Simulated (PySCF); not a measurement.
The cost of calculations on C6H15OP

C6H15OP (SMILES CCP(=O)(CC)CC) has 23 atoms, and is taken here as neutral and with spin multiplicity 1. An NMR calculation at the B3LYP/pcSseg-1 level (218 basis functions) finished in 68 s in PySCF, on 1 thread of an Intel Xeon Platinum 8259CL (Cascade Lake).

Neighbour distances: P–O 1.50 Å, C–P 1.83 Å, C–C 1.52 Å, C–H 1.10 Å. NMR calculations, computed with PySCF 2.14.0 (with in-house routines). Settings: pcSseg-1 (218 functions); density fitting. Hardware for each run: 1 thread of an Intel Xeon Platinum 8259CL (Cascade Lake).

Method     Mean C shielding (ppm)  Mean H shielding (ppm)  HOMO–LUMO gap (eV)  Wall time
BP86       164.2                   30.09                   5.92                1.8 min
PBE        164.7                   30.03                   5.75                1.9 min
B3LYP      164.1                   30.23                   7.46                68 s
CAM-B3LYP  168.3                   30.20                   10.25               95 s
mPW1PW91   169.1                   30.18                   8.09                65 s

With matching settings and hardware, B3LYP took about 0.60 times as long as PBE. A ratio under one can come from fewer iterations or a quieter host.

Each time is the wall time of a single run on a shared host, where other jobs can slow it. Results belong to these settings; their convergence is not shown here.
